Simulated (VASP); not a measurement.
How long does r²SCAN take for BaSr3Ir?

The system is a crystal of composition BaSr3Ir. A run at the r²SCAN level (5 atoms, 5×5×5 k mesh) finished in 76 s in VASP, with 1 MPI rank on an Intel Xeon 6975P-C (Granite Rapids).

Cell: 5 atoms, space group Pm-3m, edges of 5.712 Å, angles of 90°, 37.27 Å³ per atom. Single point with populations, computed with VASP 6.6.1. Settings: plane waves to 500 eV with PAW (Ba_sv, Ir, Sr_sv); a 6×6×6 k mesh; noncollinear spin. PBE+SOC took 10 min with 4 MPI ranks on an Intel Xeon Platinum 8559C (Emerald Rapids). Result: pressure 5.2 GPa.

Another cell: 5 atoms, space group Pm-3m, edges of 5.095 Å, angles of 90°, 26.46 Å³ per atom. Single point, computed with VASP 6.6.1. Settings: plane waves to 550 eV with PAW (Ba_sv, Ir, Sr_sv); a 5×5×5 k mesh; no spin polarisation. r²SCAN took 76 s with 1 MPI rank on an Intel Xeon 6975P-C (Granite Rapids). Result: no gap, pressure 30.5 GPa.

The time of r²SCAN includes a first step with PBE, which took 19 s.

Each step of the r²SCAN run was launched with:
    mpirun -np 1 vasp_std > vasp.out

Each time is the wall time of a single run on a shared host, where other jobs can slow it. The results hold for the settings shown, and need not be converged.
